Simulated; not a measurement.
The cost of calculations on C4H16O8SiTi

C4H16O8SiTi has 30 atoms, and is taken here as neutral and with spin multiplicity 1. A run at the CCSD(T)/def2-SVP level (275 basis functions) needed 19 s, on one NVIDIA H100 GPU and 4 threads of an AMD EPYC 7R13 (Zen 3). Every run below took under a minute.

Neighbour distances include: Ti–O 1.78 to 2.32 Å, Ti–C 2.95 Å, Si–O 1.63 to 1.71 Å, C–O 1.39 to 1.40 Å. Single points, computed with an electronic-structure code. Each one ran with one NVIDIA H100 GPU and 4 threads of an AMD EPYC 7R13 (Zen 3).

Method     Basis                     Energy (hartree)  Dipole (D)  Wall time  Notes
LDA        def2-TZVPP                −1894.62709       4.24        8.9 s      also forces
PBE-D4     def2-TZVPP                −1902.38914       3.98        5.9 s      also forces
B97M-V     def2-TZVPP                −1903.11563       3.80        11 s       also forces
r²SCAN-D4  def2-TZVPP                −1903.15984       4.00        8.1 s      also forces
B3LYP-D4   def2-TZVPP                −1903.67352       4.03        7.4 s      also forces
PBE0-D4    def2-TZVPP                −1902.43137       3.98        7.4 s      also forces
ωB97M-V    def2-TZVPP                −1903.22947       3.94        10 s       also forces
B2PLYP     def2-TZVPP                −1902.76689       –           11 s
MP2        def2-TZVPP                −1900.96236       –           6.0 s
CCSD(T)    def2-SVP (275 functions)  −1899.26667       –           19 s

No ratio to PBE-D4/def2-TZVPP is drawn for the higher levels, because of different settings or a GPU on a shared host.

Times are wall-clock times, each measured once on a host shared with other jobs, which makes it rough. Other jobs may have used the GPU too. The times of the program are those of a development build of December 2026. Unless noted, its times include a search for a lower state from other starts. Results belong to these settings; their convergence is not shown here.
